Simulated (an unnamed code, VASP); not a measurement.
# How long does r²SCAN take for RuTeSe?

The system is a crystal of composition RuTeSe. A relaxation of cell and atoms at the r²SCAN+rVV10 level (6 atoms, 6×6×4 k mesh) took 1.7 h in VASP, with 1 MPI rank on an AMD EPYC (Zen 5).

Starting cell: 6 atoms, space group P4/nmm, edges of 4.329, 4.329 and 7.114 Å, angles of 90°, 22.22 Å³ per atom. Relaxation of cell and atoms, run with VASP 6.6.1. Settings: plane waves to 550 eV with PAW (Ru_pv, Se, Te); a 6×6×4 k mesh; no spin polarisation. r²SCAN+rVV10 took 1.7 h with 1 MPI rank on an AMD EPYC (Zen 5). Result: relaxed volume 22.52 Å³/atom, no gap.

The time of r²SCAN+rVV10 includes a first relaxation with PBE, which took 24 min.

Starting cell: 6 atoms, edges of 3.609, 3.566 and 10.296 Å, angles of 89.5°, 90.1° and 90.8°, 22.09 Å³ per atom. Relaxation of cell and atoms, run with the unnamed code. Settings: plane waves to 420 eV with PAW; a 6×6×2 k mesh; no spin polarisation; PBEsol. Result: relaxed volume 22.33 Å³/atom, no gap.

Each step of the r²SCAN+rVV10 run was launched with `mpirun -np 1 vasp_std > vasp.out`.

Each time is the wall time of a single run on a host shared with other jobs, which makes it rough. The unnamed code was a development build of December 2026. Results belong to these settings; their convergence is not shown here.
